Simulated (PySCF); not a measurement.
# Timings for C2H7FOSi3: PBE0 and B3LYP

C2H7FOSi3 (SMILES C=C(F)[SiH]1[SiH2]O[SiH2]1) has 14 atoms, and is taken here as neutral and with spin multiplicity 1. A TDDFT calculation at the B3LYP/def2-SVPD level (214 basis functions) took 49 s in PySCF, on 1 thread of an Arm Neoverse V1. Every run below took under a minute.

Neighbour distances include: Si–Si 2.35 Å, Si–O 1.66 Å, Si–C 1.89 Å, C–F 1.36 Å. TDDFT calculation with polarisability, run with PySCF 2.14.0 (with in-house routines). Settings: def2-SVPD (214 functions); density fitting. B3LYP (8 singlets and 3 triplets) took 49 s on 1 thread of an Arm Neoverse V1. Result: lowest singlet excitation 5.11 eV, HOMO–LUMO gap 5.88 eV.

The geometry is the same as above. NMR calculation with field gradients and fields on a grid, run with PySCF 2.14.0 (with in-house routines). Settings: pcSseg-1 (175 functions); density fitting. PBE0 took 37 s on 1 thread of an Arm Neoverse V1. Result: mean C shielding 39.6 ppm, mean H shielding 25.97 ppm, HOMO–LUMO gap 6.28 eV.

Each time is the wall time of a single run on a shared host, where other jobs can slow it. Results belong to these settings; their convergence is not shown here.
